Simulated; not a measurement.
# Timings for C2H4AlSi: PBE, B3LYP and more

C2H4AlSi has 8 atoms, and is taken here with a charge of −1 and with spin multiplicity 1. A run at the B3LYP-D4/def2-TZVPPD level (238 basis functions) finished in 4.1 s, on 2 threads of an Arm Neoverse V2. Every run below took under a minute.

Neighbour distances include: Al–Si 2.43 Å, Si–C 1.79 Å, Al–C 2.29 Å, C–C 1.51 Å. Single points, run with an electronic-structure code. Settings: def2-TZVPPD (238 functions). Each run used 2 threads of an Arm Neoverse V2.

| Method | Energy (hartree) | HOMO–LUMO gap (eV) | Wall time |
| --- | --- | --- | --- |
| PBE-D4 | −610.16428 | – | 3.0 s |
| r²SCAN-D4 | −610.43771 | – | 6.0 s |
| B3LYP-D4 | −610.59843 | – | 4.1 s |
| PBE0-D4 | −610.21532 | 2.97 | 3.7 s |
| ωB97M-V | −610.46235 | – | 14 s |

On like hardware and at like settings, r²SCAN-D4 took about 2.0 times as long as PBE-D4, and ωB97M-V about 4.7 times. The highest filled level lies above zero in at least one run, where the extra charge is then held only by the finite basis.

The B3LYP-D4 run was launched with `dft run in.yaml --threads 2 --pin off --events-out ev --progress --plain --max-ram 4352MiB`.

Each time is the wall time of a single run on a shared host, where other jobs can slow it. The program was a development build of December 2026, and later builds may differ in speed. Unless noted, its times include a search for a lower state from other starts. The results hold for the settings shown, and need not be converged.
